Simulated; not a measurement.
# Timings for NSO: r²SCAN, CCSD(T) and more

NSO has 3 atoms, and is taken here with a charge of +1 and with spin multiplicity 1. A run at the CCSD(T)/def2-TZVPP level (104 basis functions) finished in 92 s, on 1 thread of an Intel Xeon at 2.5 GHz (Skylake/Cascade Lake).

Neighbour distances: S–O 1.59 Å, N–O 1.13 Å. Single points, computed with an electronic-structure code. Each one ran with 1 thread of an Intel Xeon at 2.5 GHz (Skylake/Cascade Lake).
- PBE0 (def2-TZVPD, 123 functions; also forces): 8.1 s; energy −527.42876 hartree, HOMO–LUMO gap 4.68 eV
- CCSD(T) (def2-TZVPP, 104 functions; 7 frozen orbitals): 92 s; energy −527.02134 hartree, correlation energy −0.68076 hartree

No cost ratio is given, since the runs differ in settings. A busy host probably lengthened the runs of PBE0/def2-TZVPD and CCSD(T)/def2-TZVPP.

Another geometry was used too. Neighbour distances: S–O 1.49 Å, N–O 1.14 Å. Single point, computed with an electronic-structure code. Settings: def2-SVP (46 functions); no search from other starts. r²SCAN-D4 took 4.6 s on 1 thread of an Intel Xeon at 2.5 GHz (Skylake/Cascade Lake). Result: energy −527.32311 hartree.

A busy host probably lengthened the run of r²SCAN-D4.

The CCSD(T)/def2-TZVPP run was launched with `dft run input.yaml --threads 1 --pin off --max-ram 2610MiB --events-out events.jsonl --progress --plain --runs-dir runs`.

Times are wall-clock times, each measured once on a shared host, where other jobs can slow it. The program was a development build of December 2026, and later builds may differ in speed. Unless noted, its times include a search for a lower state from other starts. The results hold for the settings shown, and need not be converged.
